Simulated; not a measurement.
# C3H3GaMg: results and run times by method

C3H3GaMg has 8 atoms, and is taken here as neutral and with spin multiplicity 1. A run at the CCSD(T)/def2-SVP level (107 basis functions) needed 16 s, on 2 threads of an Arm Neoverse V1. Every run below took under a minute.

Neighbour distances include: Ga–C 2.09 Å, Mg–C 2.08 Å, C–C 1.32 to 1.34 Å, Mg–H 1.70 Å. Single points, run with an electronic-structure code. Each one ran with 2 threads of an Arm Neoverse V1.

| Method | Basis | Energy (hartree) | Correlation energy (hartree) | Wall time | Notes |
| --- | --- | --- | --- | --- | --- |
| MP2 | def2-TZVPP (215 functions) | −2239.03818 | −0.87669 | 6.6 s | 13 frozen orbitals |
| CCSD(T) | def2-SVP (107 functions) | −2238.38613 | −0.67430 | 16 s | 13 frozen orbitals |

No ratio is drawn from the two times, since the runs differ in settings.

The CCSD(T)/def2-SVP run was launched with `dft run input.yaml --threads 2 --pin off --max-ram 4350MiB --events-out events.jsonl --progress --plain --runs-dir runs`.

Each time is the wall time of a single run on a host shared with other jobs, which makes it rough. The times of the program are those of a development build of December 2026. Unless noted, its times include a search for a lower state from other starts. The results hold for the settings shown, and need not be converged.
